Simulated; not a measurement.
# GaBNH5O: results and run times by method

GaBNH5O has 9 atoms, and is taken here as neutral and with spin multiplicity 1. A run at the CCSD(T)/def2-TZVPP level (211 basis functions) needed 2.2 min, on 2 threads of an Arm Neoverse V2. Every run below took under five minutes.

Neighbour distances include: Ga–O 2.21 Å, Ga–N 1.92 Å, Ga–B 2.55 Å, B–O 1.42 Å. Single points, computed with an electronic-structure code. Each one ran with 2 threads of an Arm Neoverse V2.

| Method | Basis | Energy (hartree) | Correlation energy (hartree) | HOMO–LUMO gap (eV) | Dipole (D) | Wall time | Notes |
| --- | --- | --- | --- | --- | --- | --- | --- |
| LDA | def2-TZVPP (211 functions) | −2078.52354 | – | 4.72 | – | 1.7 s |  |
| revPBE-D4 | def2-TZVPP (211 functions) | −2082.66655 | – | 4.87 | – | 2.8 s |  |
| B97M-V | def2-TZVPP (211 functions) | −2082.45896 | – | 5.29 | – | 12 s |  |
| r²SCAN-D4 | def2-TZVPP (211 functions) | −2082.75194 | – | 5.49 | 1.44 | 7.0 s | also forces |
| HSE06-D4 | def2-TZVPP (211 functions) | −2082.40451 | – | 6.17 | – | 4.3 s |  |
| PBE0-D4 | def2-TZVPP (211 functions) | −2082.41377 | – | 6.94 | – | 4.0 s |  |
| r²SCANh-D4 | def2-TZVPP (211 functions) | −2082.73344 | – | 6.25 | – | 7.5 s |  |
| PBE-QIDH | def2-TZVPP (211 functions) | −2082.05471 | – | – | – | 7.0 s | 12 frozen orbitals |
| MP2 | def2-QZVPP (410 functions) | −2081.44487 | −1.07451 | – | – | 26 s | 12 frozen orbitals |
| RPA@PBE | def2-TZVPP (211 functions) | −2081.51094 | −1.25291 | – | – | 7.5 s | 12 frozen orbitals |
| CCSD(T) | def2-TZVPP (211 functions) | −2081.15831 | −0.83617 | – | – | 2.2 min | 12 frozen orbitals |

With matching settings and hardware, PBE-QIDH/def2-TZVPP took about 4.1 times as long as LDA/def2-TZVPP, RPA@PBE/def2-TZVPP about 4.4 times and CCSD(T)/def2-TZVPP about 79 times. No ratio to LDA/def2-TZVPP is drawn for r²SCAN-D4/def2-TZVPP or MP2/def2-QZVPP, since the runs differ in settings.

The CCSD(T)/def2-TZVPP run was launched with `dft run in.yaml --threads 2 --pin off --events-out ev --progress --plain --max-ram 4352MiB`.

Each time is the wall time of a single run on a shared host, where other jobs can slow it. The times of the program are those of a development build of December 2026. Unless noted, its times include a search for a lower state from other starts. Results belong to these settings; their convergence is not shown here.
